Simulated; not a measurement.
# C5H4FNS: results and run times by method

C5H4FNS (SMILES Fc1ncccc1S) has 12 atoms, and is taken here as neutral and with spin multiplicity 1. A run at the CCSD(T)/def2-SVP level (136 basis functions) took 37 s, on 2 threads of an Arm Neoverse V2. Every run below took under a minute.

Neighbour distances include: C–S 1.77 Å, C–F 1.34 Å, C–N 1.30 to 1.34 Å, C–C 1.39 to 1.41 Å. Single points, computed with an electronic-structure code. Hardware for each run: 2 threads of an Arm Neoverse V2.

| Method | Basis | Energy (hartree) | Correlation energy (hartree) | Wall time | Notes |
| --- | --- | --- | --- | --- | --- |
| MP2 | def2-TZVPP (315 functions) | −744.61961 | −1.39635 | 13 s | 12 frozen orbitals |
| CCSD(T) | def2-SVP (136 functions) | −743.88736 | −1.20109 | 37 s | 12 frozen orbitals |

No ratio is drawn from the two times, since the runs differ in settings.

Another geometry was used too. Neighbour distances include: C–S 1.76 Å, C–F 1.35 Å, C–N 1.30 to 1.32 Å, C–C 1.39 to 1.40 Å. Single point, computed with an electronic-structure code. Settings: def2-SVP (136 functions); no search from other starts. r²SCAN-D4 took 2.9 s on 2 threads of an Arm Neoverse V2. Result: energy −745.13357 hartree, HOMO–LUMO gap 4.09 eV.

The CCSD(T)/def2-SVP run was launched with `dft run input.yaml --threads 2 --pin off --max-ram 5220MiB --events-out events.jsonl --progress --plain --runs-dir runs`.

Times are wall-clock times, each measured once on a shared host, where other jobs can slow it. The times of the program are those of a development build of December 2026. Unless noted, its times include a search for a lower state from other starts. Results belong to these settings; their convergence is not shown here.
